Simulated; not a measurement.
# How long does r²SCAN take for C5H10ClF?

C5H10ClF (SMILES CC(Cl)C(C)CF) has 17 atoms, and is taken here as neutral and with spin multiplicity 1. A run at the r²SCAN-D4/def2-SVP level (152 basis functions) finished in 1.9 s, on 4 threads of an Arm Neoverse V2. Every run below took under ten seconds.

Neighbour distances: C–Cl 1.80 Å, C–F 1.37 Å, C–C 1.52 to 1.53 Å, C–H 1.09 to 1.10 Å. Single points, run with an electronic-structure code. Each run used 4 threads of an Arm Neoverse V2.
- r²SCAN-D4 (def2-SVP, 152 functions; no search from other starts): 1.9 s; energy −756.03959 hartree
- HF (STO-3G, 49 functions): 0.18 s; energy −745.48961 hartree

No cost ratio is given, since the runs differ in settings.

The r²SCAN-D4/def2-SVP run was launched with `dft run input.yaml --threads 4 --pin off --max-ram 7830MiB --events-out events.jsonl --progress --plain --runs-dir runs`.

Each time is the wall time of a single run on a host shared with other jobs, which makes it rough. The times of the program are those of a development build of December 2026. Unless noted, its times include a search for a lower state from other starts. The results hold for the settings shown, and need not be converged.
